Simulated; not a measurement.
# The cost of calculations on CH4InSi

CH4InSi (SMILES C[SiH][In]) has 7 atoms, and is taken here as neutral and with spin multiplicity 2. A run at the CCSD(T)/def2-SVP level (78 basis functions) needed 21 s, on 1 thread of an Intel Xeon Platinum 8259CL (Cascade Lake). Every run below took under a minute.

Neighbour distances: In–Si 2.70 Å, Si–C 1.90 Å, Si–H 1.51 Å, C–H 1.10 Å. Single points, computed with an electronic-structure code. Settings: unrestricted; core potential. Each one ran with 1 thread of an Intel Xeon Platinum 8259CL (Cascade Lake).

| Method | Basis | Energy (hartree) | Correlation energy (hartree) | Dipole (D) | Wall time | Notes |
| --- | --- | --- | --- | --- | --- | --- |
| PBE0 | def2-TZVPD (172 functions) | −519.96489 | – | 0.95 | 21 s | also forces |
| MP2 | def2-TZVPP (179 functions) | −518.89608 | −0.55109 | – | 23 s | 10 frozen orbitals |
| CCSD(T) | def2-SVP (78 functions) | −518.54785 | −0.35261 | – | 21 s | 10 frozen orbitals |

No ratio to PBE0/def2-TZVPD is drawn for MP2/def2-TZVPP or CCSD(T)/def2-SVP, since the runs differ in settings.

Another geometry was used too. Neighbour distances: In–Si 2.65 Å, Si–C 1.94 Å, Si–H 1.49 Å, C–H 1.09 to 1.10 Å. Single point, computed with an electronic-structure code. Settings: def2-SVP (78 functions); unrestricted; no search from other starts; core potential. r²SCAN-D4 took 5.1 s on 1 thread of an Intel Xeon Platinum 8259CL (Cascade Lake). Result: energy −519.99807 hartree.

The CCSD(T)/def2-SVP run was launched with `dft run input.yaml --threads 1 --pin off --max-ram 2610MiB --events-out events.jsonl --progress --plain --runs-dir runs`.

Each time is the wall time of a single run on a host shared with other jobs, which makes it rough. The program was a development build of December 2026, and later builds may differ in speed. Unless noted, its times include a search for a lower state from other starts. The results hold for the settings shown, and need not be converged.
